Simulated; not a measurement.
# CH6NS at 12 levels of theory: results, times and hardware

CH6NS has 9 atoms, and is taken here as neutral and with spin multiplicity 2. A run at the CCSD(T)/def2-TZVPP level (188 basis functions) took 2.5 min, on 4 threads of an Arm Neoverse N1. Every run below took under five minutes.

Neighbour distances: C–N 1.38 Å, S–H 1.34 to 1.37 Å, N–H 1.01 Å, C–H 1.08 Å. No bond of normal length joins H2S and CH4N, which come within 2.11 Å. Single points, run with an electronic-structure code. Settings: unrestricted. Hardware for each run: 4 threads of an Arm Neoverse N1.

| Method | Basis | Energy (hartree) | Correlation energy (hartree) | Wall time | Notes |
| --- | --- | --- | --- | --- | --- |
| BLYP-D4 | def2-TZVPP (188 functions) | −494.61467 | – | 2.8 s |  |
| PBE-D4 | def2-TZVPP (188 functions) | −494.35607 | – | 2.7 s |  |
| B97M-V | def2-TZVPP (188 functions) | −494.53524 | – | 11 s |  |
| r²SCAN-D4 | def2-TZVPP (188 functions) | −494.56698 | – | 6.0 s |  |
| HF | STO-3G (25 functions) | −487.69989 | – | 0.15 s |  |
| B3LYP-D4 | def2-TZVPP (188 functions) | −494.68504 | – | 3.5 s |  |
| PBE0-D4 | def2-TZVPP (188 functions) | −494.39827 | – | 3.7 s |  |
| ωB97M-V | def2-TZVPP (188 functions) | −494.56716 | – | 11 s |  |
| B2PLYP | def2-TZVPP (188 functions) | −494.43504 | – | 6.0 s | 7 frozen orbitals |
| MP2 | def2-QZVPP (364 functions) | −493.96569 | −0.61038 | 19 s | 7 frozen orbitals |
| RPA@PBE | def2-TZVPP (188 functions) | −494.28103 | −0.97993 | 6.0 s | 7 frozen orbitals |
| CCSD(T) | def2-TZVPP (188 functions) | −493.97655 | −0.63783 | 2.5 min | 7 frozen orbitals |

No ratio to PBE-D4/def2-TZVPP is drawn for the higher levels, because of different settings or searches for a lower state.

The CCSD(T)/def2-TZVPP run was launched with `dft run in.yaml --threads 4 --pin off --events-out ev --progress --plain --max-ram 9574MiB`.

Each time is the wall time of a single run on a host shared with other jobs, which makes it rough. The times of the program are those of a development build of December 2026. Unless noted, its times include a search for a lower state from other starts. Results belong to these settings; their convergence is not shown here.
